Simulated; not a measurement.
How long does HSE06 take for K8Ta7CrO24?

The system is a supercell of composition K8Ta7CrO24 with a charge of +1 per cell. A run at the HSE06 level (40 atoms, 1×1×1 shifted k mesh) needed 22 s, on one NVIDIA H100 GPU and 2 threads of an AMD EPYC 7R13 (Zen 3). Every run below took under a minute.

Cell: 40 atoms, edges of 7.971 Å, angles of 90°, 12.66 Å³ per atom. Single point with forces, populations and analysis of states, run with an electronic-structure code. Settings: plane waves to 420 eV with PAW; a 1×1×1 shifted k mesh; no spin polarisation; symmetry off. HSE06 took 22 s on one NVIDIA H100 GPU and 2 threads of an AMD EPYC 7R13 (Zen 3). Result: gap 2.15 eV, largest force 1.199 eV/Å.

The forces show that the atoms are well away from equilibrium.

Starting cell: 40 atoms, edges of 7.971 Å, angles of 90°, 12.66 Å³ per atom. Its atoms' positions may differ from those above. Relaxation of the atoms, computed with an electronic-structure code. Further output: populations. Settings: plane waves to 420 eV with PAW; a 1×1×1 shifted k mesh; no spin polarisation; symmetry off. PBEsol took 22 s on one NVIDIA H100 GPU and 2 threads of an AMD EPYC 7R13 (Zen 3). Result: gap 0.97 eV.

The HSE06 run was launched with:
    dft run in.yaml --threads 2 --pin off --max-ram 20900MiB --runs-dir r --events-out ev --progress --plain --backend cuda --devices 0, --max-vram 18GiB

Times are wall-clock times, each measured once on a shared host, where other jobs can slow it. Other jobs may have used the GPU too. The program was a development build of December 2026, and later builds may differ in speed. Gaps lie between the cell's highest filled and lowest empty level on the k mesh. The 1×1×1 mesh is coarse, and a denser one would cost more. The results hold for the settings shown, and need not be converged.
